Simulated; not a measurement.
# CH5BOSi at 6 levels of theory: results, times and hardware

CH5BOSi (SMILES CB[SiH]=O) has 9 atoms, and is taken here as neutral and with spin multiplicity 1. A run at the CCSD(T)/def2-TZVPP level (205 basis functions) finished in 67 s, on 2 threads of an Arm Neoverse V2. Every run below took under five minutes.

Neighbour distances include: Si–O 1.52 Å, B–Si 2.02 Å, B–C 1.55 Å, Si–H 1.50 Å. Single points, run with an electronic-structure code. Settings: def2-TZVPP (205 functions). Hardware for each run: 2 threads of an Arm Neoverse V2.
- PBE-D4: 2.1 s; energy −430.39836 hartree
- r²SCAN-D4: 3.9 s; energy −430.61580 hartree
- B3LYP-D4: 2.5 s; energy −430.76458 hartree
- PBE0-D4: 2.8 s; energy −430.43334 hartree, HOMO–LUMO gap 4.90 eV
- ωB97M-V: 9.0 s; energy −430.63809 hartree
- CCSD(T) (8 frozen orbitals): 67 s; energy −429.98666 hartree, correlation energy −0.68667 hartree

At the same numerical settings on the same kind of machine, r²SCAN-D4 took about 1.9 times as long as PBE-D4, ωB97M-V about 4.4 times and CCSD(T) about 33 times.

The CCSD(T) run was launched with `dft run in.yaml --threads 2 --pin off --events-out ev --progress --plain --max-ram 4352MiB`.

Times are wall-clock times, each measured once on a shared host, where other jobs can slow it. The program was a development build of December 2026, and later builds may differ in speed. Unless noted, its times include a search for a lower state from other starts. Results belong to these settings; their convergence is not shown here.
